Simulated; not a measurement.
# CH26Sn15 at 3 levels of theory: results, times and hardware

CH26Sn15 has 42 atoms, and is taken here with a charge of +1 and with spin multiplicity 2. A run at the PBE-QIDH/def2-SVP level (534 basis functions) took 17 s, on one NVIDIA H100 GPU and 2 threads of an AMD EPYC 7R13 (Zen 3), building on an earlier run. Every run below took under a minute.

Neighbour distances: Sn–Sn 2.81 to 2.83 Å, Sn–C 2.19 Å, Sn–H 1.73 to 1.74 Å, C–H 1.11 Å. Single points, computed with an electronic-structure code. Settings: def2-SVP (534 functions); unrestricted; no search from other starts; density fitting; core potential. Hardware for each run: one NVIDIA H100 GPU and 2 threads of an AMD EPYC 7R13 (Zen 3).
- PBE-D4 (started from an earlier run): 8.5 s; energy −3268.04659 hartree
- PBE0-D4: 13 s; energy −3268.22931 hartree
- PBE-QIDH (61 frozen orbitals; started from an earlier run): 17 s; energy −3264.00419 hartree

No ratio to PBE-D4 is drawn for PBE0-D4 or PBE-QIDH, because of different settings or a start from an earlier run.

The PBE-QIDH run was launched with `dft run in.yaml --threads 2 --pin off --events-out ev --progress --plain --max-ram 20480MiB --backend cuda --devices 0, --max-vram 18GiB`.

Each time is the wall time of a single run on a host shared with other jobs, which makes it rough. Other jobs may have used the GPU too. The program was a development build of December 2026, and later builds may differ in speed. Results belong to these settings; their convergence is not shown here.
